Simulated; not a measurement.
# C5H14Sn: results and run times by method

C5H14Sn has 20 atoms, and is taken here as neutral and with spin multiplicity 1. A run at the RPA@PBE/def2-TZVP level (289 basis functions) took 12 s, on 4 threads of an Arm Neoverse V2, building on an earlier run.

Neighbour distances: Sn–C 2.16 to 2.18 Å, C–C 1.53 Å, C–H 1.10 Å. Single points, computed with an electronic-structure code. Settings: no search from other starts. Each one ran with 4 threads of an Arm Neoverse V2.

| Method | Basis | Energy (hartree) | Correlation energy (hartree) | HOMO–LUMO gap (eV) | Dipole (D) | Wall time | Notes |
| --- | --- | --- | --- | --- | --- | --- | --- |
| LDA | def2-TZVP (289 functions) | −411.06326 | – | 5.76 | – | 2.1 s | core potential; started from an earlier run |
| PBE-D4 | def2-TZVP (289 functions) | −413.04641 | – | 5.78 | 0.15 | 4.1 s | core potential; started from an earlier run; also forces |
| r²SCAN-D4 | def2-TZVP (289 functions) | −413.28541 | – | 6.55 | – | 7.0 s | core potential; started from an earlier run |
| HF | STO-3G (66 functions) | −6158.55432 | – | 19.61 | – | 0.45 s |  |
| B3LYP-D4 | def2-TZVP (289 functions) | −413.44421 | – | 7.20 | – | 5.5 s | core potential; started from an earlier run |
| BHLYP-D4 | def2-TZVP (289 functions) | −413.14244 | – | 9.39 | – | 5.5 s | core potential; started from an earlier run |
| PBE0-D4 | def2-TZVP (289 functions) | −413.09754 | – | 7.73 | – | 5.5 s | core potential; started from an earlier run |
| MP2 | def2-TZVP (289 functions) | −412.10393 | −1.20073 | – | – | 6.5 s | 9 frozen orbitals; core potential; started from an earlier run |
| RPA@PBE | def2-TZVP (289 functions) | −412.78449 | −1.94569 | – | – | 12 s | 9 frozen orbitals; core potential; started from an earlier run |

No ratio to PBE-D4/def2-TZVP is drawn for the higher levels, since the runs differ in settings.

The RPA@PBE/def2-TZVP run was launched with `dft run in.yaml --threads 4 --pin off --events-out ev --progress --plain --max-ram 4787MiB`.

Each time is the wall time of a single run on a host shared with other jobs, which makes it rough. The times of the program are those of a development build of December 2026. Results belong to these settings; their convergence is not shown here.
